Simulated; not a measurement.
Ti35O72 at 2 levels of theory: results, times and hardware

The system is a supercell of composition Ti35O72 with a charge of −3 per cell. A run at the r²SCAN level (107 atoms, 1×1×1 k mesh) finished in 9.9 s, on one NVIDIA H100 GPU and 4 threads of an AMD EPYC 7R13 (Zen 3). Every run below took under a minute.

Cell: 107 atoms, edges of 11.396, 11.396 and 11.091 Å, angles of 110°, 110° and 90°, 11.78 Å³ per atom. Single points with forces, computed with an electronic-structure code. Settings: a 1×1×1 k mesh; spin-polarised; total moment held. Each one ran with one NVIDIA H100 GPU and 4 threads of an AMD EPYC 7R13 (Zen 3).

Method  Basis                         Gap (eV)  Largest force (eV/Å)  Net moment (μB)  Wall time  Notes
PBE     PAW (an earlier set), 420 eV  0.09      0.010                 1.00             4.0 s      started from an earlier run
r²SCAN  PAW (an earlier set), 500 eV  0.12      0.291                 1.00             9.9 s

No ratio is drawn from the two times, since the runs differ in settings.

Times are wall-clock times, each measured once on a host shared with other jobs, which makes it rough. Other jobs may have used the GPU too. The times of the program are those of a development build of December 2026. With spin, its times can include a search for a lower state. Gaps lie between the cell's highest filled and lowest empty level on the k mesh. Some runs may not have reached the lowest state. The results hold for the settings shown, and need not be converged.
